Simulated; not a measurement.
As5Se2 at 3 levels of theory: results, times and hardware

As5Se2 has 7 atoms, and is taken here as neutral and with spin multiplicity 2. A run at the PBE0-D4/def2-SVP level (224 basis functions) took 32 s, on 4 threads of an Arm Neoverse V2. Every run below took under a minute.

Neighbour distances: As–Se 2.35 to 2.38 Å, As–As 2.43 to 2.82 Å. Single points, run with an electronic-structure code. Settings: def2-SVP (224 functions); unrestricted; no search from other starts. Each one ran with 4 threads of an Arm Neoverse V2.

Method     Energy (hartree)  Wall time  Notes
PBE-D4     −15978.32443      25 s       started from an earlier run
r²SCAN-D4  −15980.64839      31 s       started from an earlier run
PBE0-D4    −15978.76783      32 s

No ratio to PBE-D4 is drawn for r²SCAN-D4 or PBE0-D4, because of different settings or a start from an earlier run.

The PBE0-D4 run was launched with:
    dft run in.yaml --threads 4 --pin off --events-out ev --progress --plain --max-ram 6963MiB

Times are wall-clock times, each measured once on a host shared with other jobs, which makes it rough. The program was a development build of December 2026, and later builds may differ in speed. Results belong to these settings; their convergence is not shown here.
